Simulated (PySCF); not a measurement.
# How long does PBE0 take for C3H5BF3O2?

C3H5BF3O2 (SMILES FC(F)(F)C1CO[BH2-]O1) has 14 atoms, and is taken here with a charge of −1 and with spin multiplicity 1. An NMR calculation at the PBE0/def2-SVPD level (235 basis functions) needed 27 s in PySCF, on 1 thread of an Arm Neoverse V1. Every run below took under a minute.

Neighbour distances include: C–F 1.34 to 1.37 Å, C–O 1.36 to 1.37 Å, B–O 1.51 to 1.55 Å, C–C 1.53 to 1.56 Å. NMR calculations with field gradients, run with PySCF 2.14.0 (with in-house routines). Settings: density fitting. Each one ran with 1 thread of an Arm Neoverse V1.

| Method | Basis | Mean C shielding (ppm) | Mean H shielding (ppm) | HOMO–LUMO gap (eV) | Wall time |
| --- | --- | --- | --- | --- | --- |
| LC-ωPBE | IGLO-II (228 functions) | 95.4 | 28.45 | 11.89 | 53 s |
| PBE0 | def2-SVPD (235 functions) | 102.6 | 28.02 | 5.97 | 27 s |

No ratio is drawn from the two times, since the runs differ in settings.

Times are wall-clock times, each measured once on a shared host, where other jobs can slow it. Results belong to these settings; their convergence is not shown here.
